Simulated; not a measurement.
# How long does CCSD(T) take for InBSi2H3F?

InBSi2H3F has 8 atoms, and is taken here as neutral and with spin multiplicity 1. A run at the CCSD(T)/def2-SVP level (105 basis functions) finished in 12 s, on 2 threads of an Intel Xeon Platinum 8375C (Ice Lake).

Neighbour distances include: In–Si 2.85 Å, Si–F 1.69 Å, B–Si 1.85 to 2.00 Å, Si–H 1.49 to 1.50 Å. Single points, run with an electronic-structure code. Settings: core potential. Each run used 2 threads of an Intel Xeon Platinum 8375C (Ice Lake).
- PBE0 (def2-TZVPD, 246 functions; also forces): 16 s; energy −895.32389 hartree, HOMO–LUMO gap 2.85 eV, dipole 2.41 D
- MP2 (def2-TZVPP, 238 functions; 16 frozen orbitals): 12 s; energy −893.86865 hartree, correlation energy −0.85266 hartree
- CCSD(T) (def2-SVP, 105 functions; 16 frozen orbitals): 12 s; energy −893.25120 hartree, correlation energy −0.59643 hartree

No ratio to PBE0/def2-TZVPD is drawn for MP2/def2-TZVPP or CCSD(T)/def2-SVP, since the runs differ in settings.

The CCSD(T)/def2-SVP run was launched with `dft run input.yaml --threads 2 --pin off --max-ram 4350MiB --events-out events.jsonl --progress --plain --runs-dir runs`.

Each time is the wall time of a single run on a shared host, where other jobs can slow it. The times of the program are those of a development build of December 2026. Unless noted, its times include a search for a lower state from other starts. The results hold for the settings shown, and need not be converged.
